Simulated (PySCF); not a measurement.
# The cost of calculations on C4H11O

C4H11O (SMILES CC[OH+]CC) has 16 atoms, and is taken here with a charge of +1 and with spin multiplicity 1. A run at the B3LYP-D3(BJ)/def2-TZVP level (221 basis functions) finished in 9.4 s in PySCF, on 1 thread of an Arm Neoverse V2. Every run below took under a minute.

Neighbour distances: C–O 1.49 Å, C–C 1.50 Å, O–H 0.98 Å, C–H 1.10 Å. Single points, computed with PySCF 2.14.0 (with in-house routines). Settings: def2-TZVP (221 functions); density fitting. Each run used 1 thread of an Arm Neoverse V2.
- OPBE: 18 s; energy −233.96875 hartree, HOMO–LUMO gap 7.64 eV
- PBE-D3(BJ): 18 s; energy −233.77078 hartree, HOMO–LUMO gap 7.43 eV
- TPSS-D3(BJ): 28 s; energy −234.12777 hartree, HOMO–LUMO gap 7.92 eV
- B3LYP-D3(BJ): 9.4 s; energy −234.10116 hartree, HOMO–LUMO gap 9.47 eV
- PBE0-D3(BJ): 8.9 s; energy −233.80188 hartree, HOMO–LUMO gap 10.02 eV

At the same numerical settings on the same kind of machine, PBE0-D3(BJ) took about 0.49 times as long as PBE-D3(BJ). A ratio under one can come from fewer iterations or a quieter host. No ratio to PBE-D3(BJ) is drawn for TPSS-D3(BJ), since the runs differ in settings.

Each time is the wall time of a single run on a host shared with other jobs, which makes it rough. Results belong to these settings; their convergence is not shown here.
